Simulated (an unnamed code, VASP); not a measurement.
# The cost of calculations on LiPdGa2

The system is a crystal of composition LiPdGa2. A run at the HSE06 level (4 atoms, 3×3×3 k mesh) finished in 13 min in VASP, with 1 MPI rank on an Intel Xeon Platinum 8375C (Ice Lake).

Starting cell: 4 atoms, space group Fm-3m, edges of 4.374 Å, angles of 60°, 14.79 Å³ per atom. Relaxation of cell and atoms, run with the unnamed code. Settings: plane waves to 500 eV with PAW; a 14×14×14 k mesh; no spin polarisation; r²SCAN. Result: relaxed volume 14.25 Å³/atom, no gap.

Another cell: 4 atoms, space group Fm-3m, edges of 4.307 Å, angles of 60°, 14.13 Å³ per atom. Single point, run with VASP 6.6.1. Settings: plane waves to 650 eV with PAW (Ga_d, Li_sv, Pd); a 3×3×3 k mesh; no spin polarisation. HSE06 took 13 min with 1 MPI rank on an Intel Xeon Platinum 8375C (Ice Lake). Result: no gap, pressure 3.1 GPa.

The time of HSE06 includes a first step with PBE, which took 9.2 s.

Each step of the HSE06 run was launched with `mpirun -np 1 vasp_std > vasp.out`.

Each time is the wall time of a single run on a shared host, where other jobs can slow it. The 3×3×3 mesh is coarse, and a denser one would cost more. Results belong to these settings; their convergence is not shown here.
